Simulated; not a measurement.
# Timings for LuGaO3: PBE, HSE06 and more

The system is a crystal of composition LuGaO3. A run at the HSE06 level (5 atoms, 4×4×4 k mesh) took 16 s, on 4 threads of an Arm Neoverse V1.

Cell: 5 atoms, space group Pm-3m, edges of 3.771 Å, angles of 90°, 10.72 Å³ per atom. Single points with forces and stress, run with an electronic-structure code. Settings: no spin polarisation. Hardware for each run: 4 threads of an Arm Neoverse V1.

| Method | Basis | k mesh | Gap (eV) | Pressure (GPa) | Wall time | Notes |
| --- | --- | --- | --- | --- | --- | --- |
| PBE | PAW, 420 eV | 6×6×6 | 3.08 | 7.3 | 1.3 s | also fields on a grid |
| r²SCAN | PAW, 500 eV | 8×8×8 | 3.57 | 0.0 | 3.8 s | also bands on a path |
| HSE06 | PAW, 420 eV | 4×4×4 | 4.58 | 0.4 | 16 s |  |

No ratio to PBE is drawn for r²SCAN or HSE06, since the runs differ in settings.

The HSE06 run was launched with `dft run input.yaml --threads 4 --pin off --max-ram 4608MiB --backend cpu --events-out ev --progress --plain --runs-dir out`.

Times are wall-clock times, each measured once on a shared host, where other jobs can slow it. The program was a development build of December 2026, and later builds may differ in speed. Gaps are read on the k mesh, which can miss the band edges. The results hold for the settings shown, and need not be converged.
